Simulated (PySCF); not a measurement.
# C6H9GaN2 at 2 levels of theory: results, times and hardware

C6H9GaN2 (SMILES C=[N][GaH2-][n+]1ccccc1) has 18 atoms, and is taken here as neutral and with spin multiplicity 1. An NMR calculation at the PBE0/pcSseg-1 level (222 basis functions) finished in 76 s in PySCF, on 1 thread of an Arm Neoverse N1. Every run below took under five minutes.

Neighbour distances include: Ga–N 1.90 to 2.11 Å, C–N 1.26 to 1.34 Å, C–C 1.39 Å, Ga–H 1.58 Å. NMR calculations, run with PySCF 2.14.0 (with in-house routines). Settings: pcSseg-1 (222 functions); density fitting. Hardware for each run: 1 thread of an Arm Neoverse N1.

| Method | Mean C shielding (ppm) | Mean H shielding (ppm) | HOMO–LUMO gap (eV) | Wall time | Notes |
| --- | --- | --- | --- | --- | --- |
| PBE0 | 34.8 | 23.37 | 4.65 | 76 s | continuum solvent, dimethylsulfoxide |
| ωB97X-D | 35.7 | 23.58 | 7.52 | 99 s |  |

No ratio is drawn from the two times, since the runs differ in settings.

Times are wall-clock times, each measured once on a shared host, where other jobs can slow it. Results belong to these settings; their convergence is not shown here.
